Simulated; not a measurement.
# Timings for C4H7BO2Se: r²SCAN, CCSD(T) and more

C4H7BO2Se (SMILES OB(O)C1CC=C[Se]1) has 15 atoms, and is taken here as neutral and with spin multiplicity 1. A run at the CCSD(T)/def2-SVP level (165 basis functions) needed 88 s, on 4 threads of an Arm Neoverse V1.

Neighbour distances include: C–Se 1.92 to 2.01 Å, B–O 1.36 Å, C–C 1.34 to 1.55 Å, B–C 1.59 Å. Single points, computed with an electronic-structure code. Hardware for each run: 4 threads of an Arm Neoverse V1.

| Method | Basis | Energy (hartree) | Correlation energy (hartree) | Wall time | Notes |
| --- | --- | --- | --- | --- | --- |
| MP2 | def2-TZVPP (363 functions) | −2731.53279 | −1.49963 | 15 s | 16 frozen orbitals |
| CCSD(T) | def2-SVP (165 functions) | −2730.66696 | −1.31407 | 88 s | 16 frozen orbitals |

No ratio is drawn from the two times, since the runs differ in settings.

Another geometry was used too. Neighbour distances include: C–Se 1.90 to 2.01 Å, B–O 1.35 to 1.36 Å, C–C 1.32 to 1.53 Å, B–C 1.60 Å. Single point, run with an electronic-structure code. Settings: def2-SVP (165 functions); no search from other starts. r²SCAN-D4 took 2.7 s on 4 threads of an Arm Neoverse V1. Result: energy −2732.86112 hartree.

The CCSD(T)/def2-SVP run was launched with `dft run input.yaml --threads 4 --pin off --max-ram 7830MiB --events-out events.jsonl --progress --plain --runs-dir runs`.

Each time is the wall time of a single run on a shared host, where other jobs can slow it. The program was a development build of December 2026, and later builds may differ in speed. Unless noted, its times include a search for a lower state from other starts. Results belong to these settings; their convergence is not shown here.
